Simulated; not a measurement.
The cost of calculations on Sn2GeTe3

The system is a crystal of composition Sn2GeTe3. A run at the r²SCAN level (6 atoms, 10×10×10 k mesh) finished in 2.3 min, on 1 thread of an Intel Xeon 6975P-C (Granite Rapids). Every run below took under five minutes.

Starting cell: 6 atoms, space group Imm2, edges of 7.470 Å, angles of 146.5°, 131.8° and 60°, 28.35 Å³ per atom. Relaxation of cell and atoms, computed with an electronic-structure code. Settings: plane waves to 420 eV with PAW; a 5×5×5 k mesh; no spin polarisation. PBE took 55 s on 1 thread of an Intel Xeon 6975P-C (Granite Rapids). Result: relaxed volume 31.35 Å³/atom, gap 0.69 eV.

Another cell: 6 atoms, space group Imm2, edges of 7.800 Å, angles of 147.1°, 132.4° and 59.1°, 31.42 Å³ per atom. Single point with forces and stress, computed with an electronic-structure code. Settings: plane waves to 500 eV with PAW; a 10×10×10 k mesh; no spin polarisation. r²SCAN took 2.3 min on 1 thread of an Intel Xeon 6975P-C (Granite Rapids). Result: gap 0.31 eV, pressure −0.8 GPa, largest force 0.125 eV/Å.

The r²SCAN run was launched with:
    dft run input.yaml --threads 1 --pin off --max-ram 2560MiB --backend cpu --events-out ev --progress --plain --runs-dir out

Times are wall-clock times, each measured once on a shared host, where other jobs can slow it. The program was a development build of December 2026, and later builds may differ in speed. Gaps are read on the k mesh, which can miss the band edges. The results hold for the settings shown, and need not be converged.
